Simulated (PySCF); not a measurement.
C3H3MgNO at 2 levels of theory: results, times and hardware

C3H3MgNO has 9 atoms, and is taken here with a charge of +2 and with spin multiplicity 1. An NMR calculation at the PBE0/pcSseg-1 level (116 basis functions) finished in 12 s in PySCF, on 1 thread of an Arm Neoverse N1. Every run below took under a minute.

Neighbour distances include: Mg–O 1.81 Å, C–O 1.29 Å, C–N 1.31 Å, C–C 1.21 to 1.42 Å. NMR calculation, computed with PySCF 2.14.0 (with in-house routines). Settings: pcSseg-1 (116 functions); density fitting. PBE0 took 12 s on 1 thread of an Arm Neoverse N1. Result: mean C shielding 66.6 ppm, mean H shielding 24.33 ppm, HOMO–LUMO gap 3.25 eV.

The geometry is the same as above. Single point, computed with PySCF 2.14.0 (with in-house routines). Settings: def2-TZVP (205 functions); density fitting. ωB97X-D3(BJ) took 20 s on 1 thread of an Arm Neoverse N1. Result: energy −445.67080 hartree, HOMO–LUMO gap 7.55 eV.

Times are wall-clock times, each measured once on a shared host, where other jobs can slow it. The results hold for the settings shown, and need not be converged.
